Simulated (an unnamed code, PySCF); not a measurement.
# What CCSD(T) cost for C5H11Ga

C5H11Ga (SMILES [CH3][GaH][CH]=C(C)C) has 17 atoms, and is taken here as neutral and with spin multiplicity 1. A run at the CCSD(T)/def2-SVP level (157 basis functions) took 45 s in the unnamed code, on 4 threads of an Arm Neoverse V1.

Neighbour distances: Ga–C 1.95 to 1.97 Å, C–C 1.36 to 1.50 Å, Ga–H 1.57 Å, C–H 1.10 Å. Single points, computed with the unnamed code. Hardware for each run: 4 threads of an Arm Neoverse V1.
- PBE0 (def2-SVPD, 226 functions; also forces): 7.5 s; energy −2121.10744 hartree, HOMO–LUMO gap 5.87 eV, dipole 1.68 D
- MP2 (def2-TZVPP, 357 functions; 14 frozen orbitals): 11 s; energy −2120.13225 hartree, correlation energy −1.09169 hartree
- CCSD(T) (def2-SVP, 157 functions; 14 frozen orbitals): 45 s; energy −2119.59348 hartree, correlation energy −1.01388 hartree

No ratio to PBE0/def2-SVPD is drawn for MP2/def2-TZVPP or CCSD(T)/def2-SVP, since the runs differ in settings.

Another geometry was used too. Neighbour distances: Ga–C 2.01 to 2.03 Å, C–C 1.34 to 1.50 Å, Ga–H 1.60 Å, C–H 1.09 to 1.10 Å. TDDFT calculations with polarisability, run with PySCF 2.14.0 (with in-house routines). Settings: def2-SVPD (226 functions); density fitting. Each run used 1 thread of an Intel Xeon at 2.7 GHz.
- BLYP (1 singlet and 2 triplets; Tamm–Dancoff; continuum solvent, water): lowest singlet excitation 4.39 eV, HOMO–LUMO gap 4.06 eV
- PBE0 (6 singlets and 2 triplets; also fields on a grid): lowest singlet excitation 4.81 eV, HOMO–LUMO gap 5.91 eV

Another geometry was used too. Neighbour distances: Ga–C 2.01 to 2.04 Å, C–C 1.33 to 1.50 Å, Ga–H 1.60 Å, C–H 1.09 Å. Single point, computed with the unnamed code. Settings: def2-SVP (157 functions); no search from other starts. r²SCAN-D4 took 2.4 s on 4 threads of an Arm Neoverse V1. Result: energy −2121.45476 hartree.

The CCSD(T)/def2-SVP run was launched with `dft run input.yaml --threads 4 --pin off --max-ram 7830MiB --events-out events.jsonl --progress --plain --runs-dir runs`.

Times are wall-clock times, each measured once on a host shared with other jobs, which makes it rough. The times of the unnamed code are those of a development build of December 2026. Unless noted, its times include a search for a lower state from other starts. Results belong to these settings; their convergence is not shown here.
